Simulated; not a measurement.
# C6H5NO2 at 3 levels of theory: results, times and hardware

C6H5NO2 (SMILES C#Cc1ocnc1OC) has 14 atoms, and is taken here as neutral and with spin multiplicity 1. A run at the CCSD(T)/def2-SVP level (151 basis functions) finished in 2.2 min, on 2 threads of an Intel Xeon at 2.5 GHz (Skylake/Cascade Lake). Every run below took under five minutes.

Neighbour distances: C–O 1.32 to 1.41 Å, C–N 1.30 to 1.36 Å, C–C 1.21 to 1.40 Å, C–H 1.07 to 1.10 Å. Single points, run with an electronic-structure code. Hardware for each run: 2 threads of an Intel Xeon at 2.5 GHz (Skylake/Cascade Lake).

| Method | Basis | Energy (hartree) | Correlation energy (hartree) | Wall time | Notes |
| --- | --- | --- | --- | --- | --- |
| MP2 | def2-TZVPP (349 functions) | −435.94853 | −1.59061 | 44 s | 9 frozen orbitals |
| CCSD(T) | def2-SVP (151 functions) | −435.23953 | −1.38248 | 2.2 min | 9 frozen orbitals |

No cost ratio is given, since the runs differ in settings.

Another geometry was used too. Neighbour distances: C–O 1.33 to 1.42 Å, C–N 1.30 to 1.36 Å, C–C 1.20 to 1.40 Å, C–H 1.05 to 1.09 Å. Single point, run with an electronic-structure code. Settings: def2-SVP (151 functions); no search from other starts. r²SCAN-D4 took 5.7 s on 2 threads of an Intel Xeon at 2.5 GHz (Skylake/Cascade Lake). Result: energy −436.18304 hartree, HOMO–LUMO gap 3.82 eV.

The CCSD(T)/def2-SVP run was launched with `dft run input.yaml --threads 2 --pin off --max-ram 5220MiB --events-out events.jsonl --progress --plain --runs-dir runs`.

Times are wall-clock times, each measured once on a host shared with other jobs, which makes it rough. The times of the program are those of a development build of December 2026. Unless noted, its times include a search for a lower state from other starts. The results hold for the settings shown, and need not be converged.
